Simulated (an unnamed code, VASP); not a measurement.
# The cost of calculations on LaSi

The system is a crystal of composition LaSi. A run at the r²SCAN+U level (2 atoms, 10×10×10 k mesh) finished in 61 s in VASP, with 1 MPI rank on an Intel Xeon 6975P-C (Granite Rapids).

Starting cell: 2 atoms, space group Fm-3m, edges of 4.101 Å, angles of 60°, 24.39 Å³ per atom. Relaxation of cell and atoms, run with the unnamed code. Settings: plane waves to 420 eV with PAW; a 6×6×6 k mesh; no spin polarisation; PBE. Result: relaxed volume 29.52 Å³/atom, no gap.

Another cell: 2 atoms, space group Fm-3m, edges of 4.233 Å, angles of 60°, 26.81 Å³ per atom. Single point with fields on a grid, run with VASP 6.6.1. Settings: plane waves to 550 eV with PAW (La, Si); a 10×10×10 k mesh; no spin polarisation. r²SCAN+U (U = 6.04 eV on La) took 61 s with 1 MPI rank on an Intel Xeon 6975P-C (Granite Rapids). Result: no gap, pressure 16.2 GPa.

The time of r²SCAN+U includes a first step with PBE, which took 13 s.

Each step of the r²SCAN+U run was launched with `mpirun -np 1 vasp_std > vasp.out`.

Times are wall-clock times, each measured once on a shared host, where other jobs can slow it. The results hold for the settings shown, and need not be converged.
